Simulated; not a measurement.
CBFO2 at 2 levels of theory: results, times and hardware

CBFO2 (SMILES [C-]#[O+].[O+]#[B-]F) has 5 atoms, and is taken here as neutral and with spin multiplicity 1. A run at the r²SCAN-D4/def2-SVP level (70 basis functions) took 2.0 s, on 1 thread of an Intel Xeon at 2.5 GHz (Skylake/Cascade Lake). Every run below took under ten seconds.

Neighbour distances: C–O 1.13 Å, B–F 1.28 Å, B–O 1.19 Å. No bond of normal length joins CO and BOF, which come within 3.02 Å. Single points, computed with an electronic-structure code. Hardware for each run: 1 thread of an Intel Xeon at 2.5 GHz (Skylake/Cascade Lake).

Method     Basis                    Energy (hartree)  Wall time  Notes
r²SCAN-D4  def2-SVP (70 functions)  −312.91426        2.0 s      no search from other starts
HF         STO-3G (25 functions)    −307.55350        0.33 s

No cost ratio is given, since the runs differ in settings.

The r²SCAN-D4/def2-SVP run was launched with:
    dft run input.yaml --threads 1 --pin off --max-ram 2610MiB --events-out events.jsonl --progress --plain --runs-dir runs

Each time is the wall time of a single run on a host shared with other jobs, which makes it rough. The program was a development build of December 2026, and later builds may differ in speed. Unless noted, its times include a search for a lower state from other starts. Results belong to these settings; their convergence is not shown here.
